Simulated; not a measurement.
# What HF and r²SCAN cost for InAlSiH3O

InAlSiH3O has 7 atoms, and is taken here as neutral and with spin multiplicity 2. A run at the r²SCAN-D4/def2-SVP level (91 basis functions) needed 4.8 s, on 2 threads of an Arm Neoverse V2. Every run below took under ten seconds.

Neighbour distances include: In–Si 2.95 Å, In–O 2.15 Å, Al–Si 2.46 Å, Si–O 1.93 Å. Single points, run with an electronic-structure code. Settings: unrestricted. Each one ran with 2 threads of an Arm Neoverse V2.

| Method | Basis | Energy (hartree) | Wall time | Notes |
| --- | --- | --- | --- | --- |
| r²SCAN-D4 | def2-SVP (91 functions) | −798.86239 | 4.8 s | no search from other starts; core potential |
| HF | STO-3G (53 functions) | −6283.03860 | 2.2 s |  |

No ratio is drawn from the two times, since the runs differ in settings.

The r²SCAN-D4/def2-SVP run was launched with `dft run input.yaml --threads 2 --pin off --max-ram 4350MiB --events-out events.jsonl --progress --plain --runs-dir runs`.

Times are wall-clock times, each measured once on a shared host, where other jobs can slow it. The program was a development build of December 2026, and later builds may differ in speed. Unless noted, its times include a search for a lower state from other starts. Results belong to these settings; their convergence is not shown here.
